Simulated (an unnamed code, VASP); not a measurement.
# How long does HSE06 take for Na4Cd4O4F4?

The system is an interface cell of composition Na4Cd4O4F4. A run at the HSE06 level (16 atoms, 6×6×1 k mesh) needed 84 s in the unnamed code, on 4 threads of an Intel Xeon Platinum 8259CL (Cascade Lake).

Cell: 16 atoms, edges of 3.372, 3.372 and 18.818 Å, angles of 90°. Single points with fields on a grid, computed with the unnamed code. Settings: no spin polarisation. Hardware for each run: 4 threads of an Intel Xeon Platinum 8259CL (Cascade Lake).

| Method | Basis | k mesh | Gap (eV) | Largest force (eV/Å) | Wall time | Notes |
| --- | --- | --- | --- | --- | --- | --- |
| r²SCAN | PAW (an earlier set), 500 eV | 8×8×2 | 0.66 | 0.073 | 35 s | also forces |
| HSE06 | PAW (an earlier set), 420 eV | 6×6×1 | 1.43 | – | 84 s |  |

No cost ratio is given, since the runs differ in settings.

The cell is the same as above. Single points with forces and stress, run with VASP 6.6.1. Settings: an 8×8×2 k mesh; no spin polarisation.

| Method | Basis | Gap (eV) | Largest force (eV/Å) | Hardware |
| --- | --- | --- | --- | --- |
| PBE | PAW (Cd, F, Na_pv, O), 520 eV | 0.22 | 0.046 | 1 MPI rank, AMD EPYC (Zen 5) |
| r²SCAN | PAW (Cd, F, Na_pv, O), 580 eV | 0.65 | 0.037 | 1 MPI rank, Intel Xeon (Emerald Rapids) |

The HSE06 run was launched with `dft run input.yaml --threads 4 --pin off --max-ram 12288MiB --backend cpu --events-out ev --progress --plain --runs-dir out`.

Times are wall-clock times, each measured once on a shared host, where other jobs can slow it. The unnamed code was a development build of December 2026, and later builds may differ in speed. Gaps lie between the cell's highest filled and lowest empty level on the k mesh. The results hold for the settings shown, and need not be converged.
